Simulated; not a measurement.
The cost of calculations on CH5FSiTe

CH5FSiTe (SMILES F[SiH2]C[TeH]) has 9 atoms, and is taken here as neutral and with spin multiplicity 1. A run at the CCSD(T)/def2-TZVPP level (224 basis functions) took 2.0 min, on 4 threads of an Arm Neoverse V2. Every run below took under five minutes.

Neighbour distances include: C–Te 2.15 Å, Si–F 1.60 Å, Si–C 1.85 Å, Te–H 1.66 Å. Single points, computed with an electronic-structure code. Settings: core potential. Each run used 4 threads of an Arm Neoverse V2.

Method     Basis                       Energy (hartree)  Correlation energy (hartree)  HOMO–LUMO gap (eV)  Dipole (D)  Wall time  Notes
PBE-D4     def2-TZVPP (224 functions)  −698.29470        –                             3.53                1.64        1.9 s      also forces
r²SCAN-D4  def2-TZVPP (224 functions)  −698.61667        –                             3.98                1.68        3.8 s      also forces
B3LYP-D4   def2-TZVPP (224 functions)  −698.73175        –                             4.95                1.72        3.5 s      also forces
PBE0-D4    def2-TZVPP (224 functions)  −698.35040        –                             5.39                –           2.3 s
ωB97X-V    def2-TZVPP (224 functions)  −698.49753        –                             9.61                –           6.5 s
B2PLYP     def2-TZVPP (224 functions)  −698.21473        –                             –                   –           4.5 s      11 frozen orbitals
MP2        def2-QZVPP (416 functions)  −697.52777        −1.22335                      –                   –           15 s       11 frozen orbitals
CCSD(T)    def2-TZVPP (224 functions)  −697.34203        −1.05568                      –                   –           2.0 min    11 frozen orbitals

With matching settings and hardware, r²SCAN-D4/def2-TZVPP took about 1.9 times as long as PBE-D4/def2-TZVPP, and B3LYP-D4/def2-TZVPP about 1.8 times. No ratio to PBE-D4/def2-TZVPP is drawn for the other higher levels, since the runs differ in settings.

The CCSD(T)/def2-TZVPP run was launched with:
    dft run in.yaml --threads 4 --pin off --events-out ev --progress --plain --max-ram 10444MiB

Each time is the wall time of a single run on a host shared with other jobs, which makes it rough. The times of the program are those of a development build of December 2026. Unless noted, its times include a search for a lower state from other starts. The results hold for the settings shown, and need not be converged.
